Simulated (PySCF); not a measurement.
# What PBE and PBE0 cost for C16H16Dy

C16H16Dy has 33 atoms, and is taken here with a charge of −1 and with spin multiplicity 1. A run at the PBE0 level (337 basis functions) needed 64 s in PySCF, on 8 threads of an Arm Neoverse V1, building on an earlier run.

Neighbour distances: Dy–C 2.71 Å, C–C 1.43 Å, C–H 1.10 Å. Single points with forces, computed with PySCF 2.14.0. Settings: Dy lcecp-1-SVP with ECP55, C def2-SVP, H def2-SVP (337 functions); density fitting; 9 f electrons in the core, outside the multiplicity; started from an earlier run. Each one ran with 8 threads of an Arm Neoverse V1.

| Method | Energy (hartree) | HOMO–LUMO gap (eV) | Wall time |
| --- | --- | --- | --- |
| BLYP | −655.68951 | 2.39 | 38 s |
| PBE | −655.25739 | 2.46 | 35 s |
| TPSS | −656.18779 | 2.52 | 66 s |
| PBE0 | −655.30990 | 4.10 | 64 s |

No ratio to PBE is drawn for TPSS or PBE0, because of a start from an earlier run. The highest filled level lies above zero in at least one run, where the extra charge is then held only by the finite basis.

The PBE0 run was launched with `OMP_NUM_THREADS=8 python run.py`.

Times are wall-clock times, each measured once on a shared host, where other jobs can slow it. Results belong to these settings; their convergence is not shown here.
